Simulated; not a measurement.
# SiH4O3 at 12 levels of theory: results, times and hardware

SiH4O3 has 8 atoms, and is taken here as neutral and with spin multiplicity 1. A run at the CCSD(T)/def2-TZVPP level (191 basis functions) took 73 s, on 2 threads of an Arm Neoverse V1. Every run below took under five minutes.

Neighbour distances: Si–O 1.66 to 1.67 Å, O–H 0.96 Å. No bond of normal length joins SiH2O2 and H2O, which come within 2.42 Å. The geometry need not be a minimum. Single points, computed with an electronic-structure code. Each one ran with 2 threads of an Arm Neoverse V1.

| Method | Basis | Energy (hartree) | Correlation energy (hartree) | HOMO–LUMO gap (eV) | Wall time | Notes |
| --- | --- | --- | --- | --- | --- | --- |
| BLYP-D4 | def2-TZVPP (191 functions) | −517.73640 | – | – | 1.9 s |  |
| PBE-D4 | def2-TZVPP (191 functions) | −517.37595 | – | – | 1.9 s |  |
| B97M-V | def2-TZVPP (191 functions) | −517.61104 | – | – | 8.0 s |  |
| r²SCAN-D4 | def2-TZVPP (191 functions) | −517.61925 | – | – | 3.7 s |  |
| HF | STO-3G (28 functions) | −509.42165 | – | – | 0.10 s |  |
| B3LYP-D4 | def2-TZVPP (191 functions) | −517.79139 | – | – | 2.8 s |  |
| PBE0-D4 | def2-TZVPP (191 functions) | −517.39675 | – | 6.24 | 2.7 s |  |
| ωB97M-V | def2-TZVPP (191 functions) | −517.67571 | – | – | 9.0 s |  |
| PBE-QIDH | def2-TZVPP (191 functions) | −517.27844 | – | – | 5.0 s | 8 frozen orbitals |
| MP2 | def2-QZVPP (361 functions) | −516.97586 | −0.92021 | – | 17 s | 8 frozen orbitals |
| RPA@PBE | def2-TZVPP (191 functions) | −517.30369 | −1.31938 | – | 4.9 s | 8 frozen orbitals |
| CCSD(T) | def2-TZVPP (191 functions) | −516.93405 | −0.89867 | – | 73 s | 8 frozen orbitals |

On like hardware and at like settings, PBE-QIDH/def2-TZVPP took about 2.6 times as long as PBE-D4/def2-TZVPP, RPA@PBE/def2-TZVPP about 2.6 times and CCSD(T)/def2-TZVPP about 38 times. No ratio to PBE-D4/def2-TZVPP is drawn for MP2/def2-QZVPP, since the runs differ in settings.

The CCSD(T)/def2-TZVPP run was launched with `dft run in.yaml --threads 2 --pin off --events-out ev --progress --plain --max-ram 4352MiB`.

Times are wall-clock times, each measured once on a host shared with other jobs, which makes it rough. The program was a development build of December 2026, and later builds may differ in speed. Unless noted, its times include a search for a lower state from other starts. The results hold for the settings shown, and need not be converged.
